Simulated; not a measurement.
# The cost of calculations on MgLa15O23

The system is a supercell of composition MgLa15O23. A run at the HSE06 level (39 atoms, 1×1×1 shifted k mesh) took 97 s, on 8 threads of an AMD EPYC 9R45 (Zen 5), building on an earlier run. Every run below took under five minutes.

Cell: 39 atoms, edges of 7.881, 7.881 and 12.376 Å, angles of 90°, 90° and 120°, 17.07 Å³ per atom. Single points with forces, run with an electronic-structure code. Settings: a 1×1×1 shifted k mesh; spin-polarised; total moment held. Each one ran with 8 threads of an AMD EPYC 9R45 (Zen 5).
- PBE (plane waves to 550 eV with PAW (an earlier set)): 7.6 s; gap 1.03 eV, largest force 0.028 eV/Å, net moment 1.00 μB
- r²SCAN (plane waves to 500 eV with PAW (an earlier set)): 13 s; gap 1.32 eV, largest force 0.169 eV/Å, net moment 1.00 μB
- HSE06 (plane waves to 420 eV with PAW (an earlier set); started from an earlier run; also populations, field gradients and analysis of states): 97 s; gap 1.79 eV, largest force 0.266 eV/Å, net moment 1.00 μB

No ratio to PBE is drawn for r²SCAN or HSE06, since the runs differ in settings.

The HSE06 run was launched with `dft run input.yaml --threads 8 --pin off --max-ram 18841MiB --backend cpu --events-out ev --progress --plain --runs-dir out`.

Each time is the wall time of a single run on a shared host, where other jobs can slow it. The program was a development build of December 2026, and later builds may differ in speed. With spin, its times can include a search for a lower state. Gaps lie between the cell's highest filled and lowest empty level on the k mesh. The 1×1×1 mesh is coarse, and a denser one would cost more. The results hold for the settings shown, and need not be converged.
